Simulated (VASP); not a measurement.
# Timings for KAlH6O2F6: PBE and r²SCAN

The system is a periodic cell of composition KAlH6O2F6. A run at the r²SCAN level (64 atoms, 3×3×3 k mesh) needed 12 min in VASP, with 4 MPI ranks on an Intel Xeon Platinum 8488C (Sapphire Rapids).

Cell: 64 atoms, space group Pa-3, edges of 8.567 Å, angles of 90°, 9.82 Å³ per atom. Single points with forces, stress and field gradients, computed with VASP 6.6.1. Settings: a 3×3×3 k mesh; no spin polarisation.

| Method | Basis | Gap (eV) | Pressure (GPa) | Largest force (eV/Å) | Wall time | Hardware |
| --- | --- | --- | --- | --- | --- | --- |
| PBE-D3(BJ) | PAW (Al, F, H, K_sv, O), 520 eV | 7.24 | 2.9 | 0.342 | 1.7 min | 1 × NVIDIA H100 + 1 MPI rank, AMD EPYC 7R13 (Zen 3) |
| r²SCAN | PAW (Al, F, H, K_sv, O), 580 eV | 7.98 | 0.1 | 0.016 | 12 min | 4 MPI ranks, Intel Xeon Platinum 8488C (Sapphire Rapids) |

No ratio is drawn from the two times, since the runs differ in hardware and settings. The time of r²SCAN includes a first step with PBE, which took 4.7 min.

Each step of the r²SCAN run was launched with `mpirun -np 4 vasp_std > vasp.out`.

Each time is the wall time of a single run on a host shared with other jobs, which makes it rough. Other jobs may have used the GPU too. Gaps are read on the k mesh, which can miss the band edges. Results belong to these settings; their convergence is not shown here.
